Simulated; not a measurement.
# The cost of calculations on CrHO4

CrHO4 has 6 atoms, and is taken here with a charge of −1 and with spin multiplicity 1. A run at the CCSD(T)/def2-SVPD level (134 basis functions) took 50 s, on 4 threads of an Arm Neoverse V1, building on an earlier run. Every run below took under a minute.

Neighbour distances: Cr–O 1.60 to 1.82 Å, O–H 0.97 Å. Single points, computed with an electronic-structure code. Settings: no search from other starts. Each one ran with 4 threads of an Arm Neoverse V1.

| Method | Basis | Energy (hartree) | Correlation energy (hartree) | HOMO–LUMO gap (eV) | Wall time | Notes |
| --- | --- | --- | --- | --- | --- | --- |
| LDA | def2-TZVPD (217 functions) | −1341.99541 | – | 3.01 | 1.4 s | started from an earlier run |
| PBE-D4 | def2-TZVPD (217 functions) | −1345.81934 | – | 3.05 | 2.5 s | started from an earlier run |
| B97M-V | def2-TZVPD (217 functions) | −1345.94354 | – | 3.43 | 12 s | started from an earlier run |
| r²SCAN-D4 | def2-TZVPD (217 functions) | −1346.15080 | – | 3.34 | 4.9 s | started from an earlier run |
| HF | STO-3G (39 functions) | −1328.23488 | – | 14.39 | 0.35 s |  |
| LC-ωPBE | def2-TZVPD (217 functions) | −1345.86492 | – | 9.98 | 3.2 s | started from an earlier run |
| r²SCAN0-D4 | def2-TZVPD (217 functions) | −1345.97125 | – | 5.66 | 6.5 s | started from an earlier run |
| ωB97X-V | def2-TZVPD (217 functions) | −1345.98434 | – | 9.72 | 9.0 s | started from an earlier run |
| PBE-QIDH | def2-TZVPD (217 functions) | −1345.56701 | – | – | 7.0 s | 9 frozen orbitals; started from an earlier run |
| MP2 | def2-TZVPD (217 functions) | −1345.14852 | −1.86289 | – | 16 s | 9 frozen orbitals; started from an earlier run |
| RPA@PBE | def2-TZVPD (217 functions) | −1345.55746 | −2.38978 | – | 6.5 s | 9 frozen orbitals; started from an earlier run |
| CCSD(T) | def2-SVPD (134 functions) | −1344.23755 | −1.47185 | – | 50 s | 9 frozen orbitals; started from an earlier run |

No ratio to PBE-D4/def2-TZVPD is drawn for the higher levels, because of different settings or a start from an earlier run.

The CCSD(T)/def2-SVPD run was launched with `dft run in.yaml --threads 4 --pin off --events-out ev --progress --plain --max-ram 3916MiB`.

Each time is the wall time of a single run on a host shared with other jobs, which makes it rough. The program was a development build of December 2026, and later builds may differ in speed. Results belong to these settings; their convergence is not shown here.
